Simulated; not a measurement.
# ZnSiH3OF: results and run times by method

ZnSiH3OF (SMILES F[SiH2][O][ZnH]) has 7 atoms, and is taken here as neutral and with spin multiplicity 1. A run at the CCSD(T)/def2-TZVPP level (210 basis functions) needed 87 s, on 2 threads of an AMD EPYC 9B14. Every run below took under five minutes.

Neighbour distances include: Zn–O 1.77 Å, Si–F 1.61 Å, Si–O 1.60 Å, Zn–H 1.51 Å. Single points, computed with an electronic-structure code. Each one ran with 2 threads of an AMD EPYC 9B14.

| Method | Basis | Energy (hartree) | Correlation energy (hartree) | HOMO–LUMO gap (eV) | Dipole (D) | Wall time | Notes |
| --- | --- | --- | --- | --- | --- | --- | --- |
| LDA | def2-TZVPP (210 functions) | −2240.73435 | – | 5.53 | – | 1.1 s |  |
| BLYP-D4 | def2-TZVPP (210 functions) | −2246.05112 | – | 5.58 | – | 1.9 s |  |
| B97M-V | def2-TZVPP (210 functions) | −2245.48985 | – | 6.06 | – | 7.5 s |  |
| r²SCAN-D4 | def2-TZVPP (210 functions) | −2245.86202 | – | 6.33 | 2.00 | 4.1 s | also forces |
| HSE06-D4 | def2-TZVPP (210 functions) | −2245.41282 | – | 7.16 | – | 3.1 s |  |
| PBE0-D4 | def2-TZVPP (210 functions) | −2245.42880 | – | 7.92 | – | 2.9 s |  |
| r²SCAN0-D4 | def2-TZVPP (210 functions) | −2245.79461 | – | 8.39 | – | 4.6 s |  |
| B2PLYP | def2-TZVPP (210 functions) | −2245.48198 | – | – | – | 4.8 s | 16 frozen orbitals |
| MP2 | def2-QZVPP (374 functions) | −2244.28157 | −1.20773 | – | – | 14 s | 16 frozen orbitals |
| RPA@PBE | def2-TZVPP (210 functions) | −2244.53422 | −1.60407 | – | – | 4.4 s | 16 frozen orbitals |
| CCSD(T) | def2-TZVPP (210 functions) | −2244.13528 | −1.12217 | – | – | 87 s | 16 frozen orbitals |

At the same numerical settings on the same kind of machine, B2PLYP/def2-TZVPP took about 4.3 times as long as LDA/def2-TZVPP, RPA@PBE/def2-TZVPP about 4.0 times and CCSD(T)/def2-TZVPP about 79 times. No ratio to LDA/def2-TZVPP is drawn for r²SCAN-D4/def2-TZVPP or MP2/def2-QZVPP, since the runs differ in settings.

The CCSD(T)/def2-TZVPP run was launched with `dft run in.yaml --threads 2 --pin off --events-out ev --progress --plain --max-ram 4352MiB`.

Times are wall-clock times, each measured once on a shared host, where other jobs can slow it. The program was a development build of December 2026, and later builds may differ in speed. Unless noted, its times include a search for a lower state from other starts. Results belong to these settings; their convergence is not shown here.
